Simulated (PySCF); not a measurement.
Timings for TiAlH3O3Cl3F: B97-2 and PBE0

TiAlH3O3Cl3F has 12 atoms, and is taken here as neutral and with spin multiplicity 1. An NMR calculation at the PBE0/pcSseg-1 level (224 basis functions) took 1.9 min in PySCF, on 1 thread of an Arm Neoverse N1.

Neighbour distances include: Ti–Cl 2.79 Å, Ti–Al 3.26 Å, Ti–F 1.73 Å, Ti–O 1.76 to 1.96 Å. NMR calculations, run with PySCF 2.14.0 (with in-house routines). Settings: density fitting. Each run used 1 thread of an Arm Neoverse N1.

Method  Basis                     Mean H shielding (ppm)  HOMO–LUMO gap (eV)  Wall time  Notes
B97-2   STO-3G (77 functions)     28.78                   9.15                23 s
PBE0    pcSseg-1 (224 functions)  23.18                   5.62                1.9 min    also field gradients

No cost ratio is given, since the runs differ in settings.

Times are wall-clock times, each measured once on a host shared with other jobs, which makes it rough. The results hold for the settings shown, and need not be converged.
